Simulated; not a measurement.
# HfSn2Se6 at 2 levels of theory: results, times and hardware

The system is a crystal of composition HfSn2Se6. A run at the r²SCAN level (9 atoms, 6×6×6 k mesh) took 2.9 min, on 4 threads of an Arm Neoverse V1. Every run below took under five minutes.

Cell: 9 atoms, space group P-31m, edges of 6.687, 6.687 and 7.098 Å, angles of 90°, 90° and 120°, 30.55 Å³ per atom. Single points with forces and stress, run with an electronic-structure code. Settings: no spin polarisation. Each run used 4 threads of an Arm Neoverse V1.
- PBE (plane waves to 420 eV with PAW; 3×3×4 mesh): 4.6 s; gap 0.57 eV, pressure 0.0 GPa, largest force 0.017 eV/Å
- r²SCAN (plane waves to 500 eV with PAW; 6×6×6 mesh; also bands on a path, DOS, Bader charges, populations and fields on a grid): 2.9 min; gap 0.64 eV, pressure −1.6 GPa, largest force 0.248 eV/Å

No cost ratio is given, since the runs differ in settings.

The r²SCAN run was launched with `dft run input.yaml --threads 4 --pin off --max-ram 8192MiB --backend cpu --events-out ev --progress --plain --runs-dir out`.

Each time is the wall time of a single run on a shared host, where other jobs can slow it. The program was a development build of December 2026, and later builds may differ in speed. Gaps are read on the k mesh, which can miss the band edges. Results belong to these settings; their convergence is not shown here.
